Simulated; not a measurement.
# Timings for C4H8OSSi: r²SCAN, CCSD(T) and more

C4H8OSSi (SMILES C=C1CC[SiH](S)O1) has 15 atoms, and is taken here as neutral and with spin multiplicity 1. A run at the CCSD(T)/def2-SVP level (146 basis functions) finished in 29 s, on 4 threads of an Arm Neoverse V1. Every run below took under a minute.

Neighbour distances include: Si–S 2.15 Å, Si–O 1.70 Å, Si–C 1.89 Å, C–O 1.38 Å. Single points, computed with an electronic-structure code. Each one ran with 4 threads of an Arm Neoverse V1.
- MP2 (def2-TZVPP, 351 functions; 15 frozen orbitals): 10 s; energy −918.81623 hartree, correlation energy −1.18481 hartree
- CCSD(T) (def2-SVP, 146 functions; 15 frozen orbitals): 29 s; energy −918.17111 hartree, correlation energy −1.04930 hartree

No ratio is drawn from the two times, since the runs differ in settings.

Another geometry was used too. Neighbour distances include: Si–S 2.14 Å, Si–O 1.63 Å, Si–C 1.90 Å, C–O 1.37 Å. Single point, run with an electronic-structure code. Settings: def2-SVP (146 functions); no search from other starts. r²SCAN-D4 took 2.1 s on 4 threads of an Arm Neoverse V1. Result: energy −919.62588 hartree.

The CCSD(T)/def2-SVP run was launched with `dft run input.yaml --threads 4 --pin off --max-ram 7830MiB --events-out events.jsonl --progress --plain --runs-dir runs`.

Times are wall-clock times, each measured once on a shared host, where other jobs can slow it. The program was a development build of December 2026, and later builds may differ in speed. Unless noted, its times include a search for a lower state from other starts. Results belong to these settings; their convergence is not shown here.
